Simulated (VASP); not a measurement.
# The cost of calculations on Mg10S10

The system is a slab of composition Mg10S10. A run at the HSE06 level (20 atoms, 4×3×1 k mesh) needed 17 min in VASP, on one NVIDIA H100 GPU and 4 MPI ranks on an AMD EPYC 7R13 (Zen 3).

Cell: 20 atoms, edges of 3.996, 5.652 and 30.983 Å, angles of 90°. Single points with forces and stress, run with VASP 6.6.1. Settings: plane waves to 520 eV with PAW (Mg, S); no spin polarisation.
- PBEsol (6×4×1 mesh): 26 min with 1 MPI rank on an Intel Xeon; gap 3.20 eV, largest force 0.013 eV/Å
- HSE06 (4×3×1 mesh; PRECFOCK = Fast): 17 min on one NVIDIA H100 GPU and 4 MPI ranks on an AMD EPYC 7R13 (Zen 3); gap 4.37 eV, largest force 0.092 eV/Å

No ratio is drawn from the two times, since the runs differ in hardware and settings. The time of HSE06 includes a first step with PBE, which took 1.8 min. A busy host probably lengthened the run of HSE06.

Each step of the HSE06 run was launched with `mpirun -np 4 vasp_std > vasp.out`.

Times are wall-clock times, each measured once on a host shared with other jobs, which makes it rough. Other jobs may have used the GPU too. Gaps lie between the cell's highest filled and lowest empty level on the k mesh. Results belong to these settings; their convergence is not shown here.
